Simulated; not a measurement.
# Timings for LiBe32Te32: PBEsol and HSE06

The system is a supercell of composition LiBe32Te32 with a charge of +1 per cell. A run at the HSE06 level (65 atoms, 1×1×1 shifted k mesh) needed 34 s, on one NVIDIA GB300 GPU and 8 threads of an Arm Neoverse V2. Every run below took under a minute.

Cell: 65 atoms, edges of 11.209 Å, angles of 90°, 21.67 Å³ per atom. Single point with forces, populations and analysis of states, run with an electronic-structure code. Settings: plane waves to 420 eV with PAW; a 1×1×1 shifted k mesh; no spin polarisation; symmetry off. HSE06 took 34 s on one NVIDIA GB300 GPU and 8 threads of an Arm Neoverse V2. Result: gap 3.29 eV, largest force 0.034 eV/Å.

Starting cell: 65 atoms, edges of 11.209 Å, angles of 90°, 21.67 Å³ per atom. Its atoms' positions may differ from those above. Relaxation of the atoms, computed with an electronic-structure code. Further output: populations. Settings: plane waves to 420 eV with PAW; a 1×1×1 shifted k mesh; no spin polarisation; symmetry off. PBEsol took 6.0 s on one NVIDIA GB300 GPU and 8 threads of an Arm Neoverse V2. Result: gap 2.48 eV.

The HSE06 run was launched with `dft run in.yaml --threads 8 --pin off --max-ram 118750MiB --runs-dir r --events-out ev --progress --plain --backend cuda --devices 0,`.

Each time is the wall time of a single run on a shared host, where other jobs can slow it. Other jobs may have used the GPU too. The times of the program are those of a development build of December 2026. Gaps lie between the cell's highest filled and lowest empty level on the k mesh. Results belong to these settings; their convergence is not shown here.
